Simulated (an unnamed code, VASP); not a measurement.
# RbInF3: results and run times by method

The system is a crystal of composition RbInF3. A relaxation of cell and atoms at the r²SCAN+rVV10 level (10 atoms, 4×4×4 k mesh) took 22 s in the unnamed code, on 4 threads of an Arm Neoverse V1.

Starting cell: 10 atoms, space group Fm-3m, edges of 6.528 Å, angles of 60°, 19.67 Å³ per atom. Relaxation of cell and atoms, computed with the unnamed code. Settings: plane waves to 500 eV with PAW; a 4×4×4 k mesh; no spin polarisation. r²SCAN+rVV10 took 22 s on 4 threads of an Arm Neoverse V1. Result: relaxed volume 19.37 Å³/atom, gap 2.68 eV.

Another cell: 10 atoms, space group Fm-3m, edges of 6.539 Å, angles of 60°, 19.77 Å³ per atom. Single point with forces, stress and fields on a grid, computed with VASP 6.6.1. Settings: plane waves to 520 eV with PAW (F, In_d, Rb_sv); a 4×4×4 k mesh; no spin polarisation; PBEsol. Result: gap 2.38 eV, pressure 0.0 GPa, largest force 0.138 eV/Å.

A busy host probably lengthened the run of PBEsol.

The r²SCAN+rVV10 run was launched with `dft run input.yaml --threads 4 --pin off --max-ram 4608MiB --backend cpu --events-out ev --progress --plain --runs-dir out`.

Each time is the wall time of a single run on a host shared with other jobs, which makes it rough. The times of the unnamed code are those of a development build of December 2026. Gaps are read on the k mesh, which can miss the band edges. The results hold for the settings shown, and need not be converged.
